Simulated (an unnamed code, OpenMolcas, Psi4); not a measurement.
# Timings for SiNH4O: PBE, CCSD(T) and more

SiNH4O (SMILES N[SiH]O) has 7 atoms, and is taken here as neutral and with spin multiplicity 2. A run at the CCSD(T)/def2-TZVP level (123 basis functions) finished in 42 s in the unnamed code, on 1 thread of an Arm Neoverse V2.

Neighbour distances include: Si–O 1.67 Å, Si–N 1.74 Å, Si–H 1.51 Å, O–H 0.97 Å. Single points, run with the unnamed code. Settings: def2-TZVP (123 functions); unrestricted. Hardware for each run: 1 thread of an Arm Neoverse V2.

| Method | Energy (hartree) | Correlation energy (hartree) | Wall time | Notes |
| --- | --- | --- | --- | --- |
| PBE | −421.66657 | – | 2.8 s |  |
| SVWN5 | −419.80591 | – | 1.3 s |  |
| r²SCAN | −421.87248 | – | 6.3 s |  |
| HF | −420.67800 | – | 1.2 s |  |
| B3LYP | −421.98931 | – | 3.3 s |  |
| PBE0-D4 | −421.70019 | – | 2.9 s |  |
| ωB97M-V | −421.89220 | – | 13 s |  |
| B2PLYP | −421.74830 | – | 5.4 s | 7 frozen orbitals |
| MP2 | −421.22586 | −0.54786 | 1.7 s | 7 frozen orbitals |
| RPA@PBE | −421.52889 | −0.89156 | 5.4 s | 7 frozen orbitals |
| CCSD(T) | −421.26926 | −0.59126 | 42 s | 7 frozen orbitals |

No ratio to PBE is drawn for the higher levels, because of different settings or searches for a lower state. MP2 gives 93 % of the correlation energy of CCSD(T).

Another geometry was used too. Neighbour distances include: Si–O 1.65 Å, Si–N 1.72 Å, Si–H 1.50 Å, O–H 0.96 Å. Single points, run with Psi4 1.11. Settings: 6-311+G** (98 functions); unrestricted.

| Method | Energy (hartree) | Correlation energy (hartree) | Dipole (D) | Notes |
| --- | --- | --- | --- | --- |
| PBE | −421.64470 | – | 2.49 | also forces |
| TPSS | −421.97922 | – | 2.46 | also forces |
| HF | −420.65122 | – | 2.28 | also forces |
| B3LYP | −421.96763 | – | 2.43 | also forces |
| B2PLYP | −421.70197 | – | – | 7 frozen orbitals; density fitting for correlation |
| MP2 | −421.12548 | −0.47426 | – | 7 frozen orbitals |
| MP3 | −421.13909 | −0.48787 | – | 7 frozen orbitals |
| CCSD | −421.14832 | −0.49710 | – | 7 frozen orbitals |

MP2 gives 95 % of the correlation energy of CCSD.

The geometry is the same as just above. Single points, computed with OpenMolcas 26.06. Settings: 6-311+G** (98 functions); unrestricted. Hardware for each run: 1 thread of an Arm Neoverse V1.

| Method | Energy (hartree) | Dipole (D) | Notes |
| --- | --- | --- | --- |
| PBE | −421.64470 | 2.49 | also forces |
| r²SCAN | −421.84942 | 2.45 |  |
| HF | −420.65122 | 2.28 | also forces |
| B3LYP | −421.96763 | 2.43 | also forces |

With matching settings and hardware, B3LYP took about as long as PBE. No ratio to PBE is drawn for r²SCAN, since the runs differ in settings.

The CCSD(T)/def2-TZVP run was launched with `dft run job.yaml --threads 1 --pin off --max-ram 3480MiB --events-out events.jsonl --progress --plain --runs-dir runs`.

Each time is the wall time of a single run on a host shared with other jobs, which makes it rough. The unnamed code was a development build of December 2026, and later builds may differ in speed. Unless noted, its times include a search for a lower state from other starts. Results belong to these settings; their convergence is not shown here.
